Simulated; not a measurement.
The cost of calculations on Cs3Cl3

Cs3Cl3 has 6 atoms, and is taken here as neutral and with spin multiplicity 1. A run at the CCSD(T)/def2-SVP level (126 basis functions) finished in 24 s, on 4 threads of an Arm Neoverse V1, building on an earlier run. Every run below took under a minute.

Neighbour distances: Cs–Cs 4.73 Å, Cs–Cl 3.10 to 3.48 Å. Single points, computed with an electronic-structure code. Settings: no search from other starts; core potential; started from an earlier run. Each run used 4 threads of an Arm Neoverse V1.

Method      Basis                      Energy (hartree)  Correlation energy (hartree)  HOMO–LUMO gap (eV)  Dipole (D)  Wall time  Notes
PBE-D4      def2-TZVP (198 functions)  −1440.90602       –                             3.75                9.24        5.5 s      also forces
B97M-V      def2-TZVP (198 functions)  −1441.13412       –                             4.16                –           21 s
r²SCAN-D4   def2-TZVP (198 functions)  −1441.39979       –                             4.61                –           10 s
PBE0-D4     def2-TZVP (198 functions)  −1441.00109       –                             5.47                –           7.0 s
r²SCAN0-D4  def2-TZVP (198 functions)  −1441.33975       –                             6.00                –           12 s
CCSD(T)     def2-SVP (126 functions)   −1438.57881       −0.58300                      –                   –           24 s       15 frozen orbitals

No ratio to PBE-D4/def2-TZVP is drawn for the higher levels, since the runs differ in settings.

The CCSD(T)/def2-SVP run was launched with:
    dft run in.yaml --threads 4 --pin off --events-out ev --progress --plain --max-ram 3916MiB

Each time is the wall time of a single run on a host shared with other jobs, which makes it rough. The program was a development build of December 2026, and later builds may differ in speed. The results hold for the settings shown, and need not be converged.
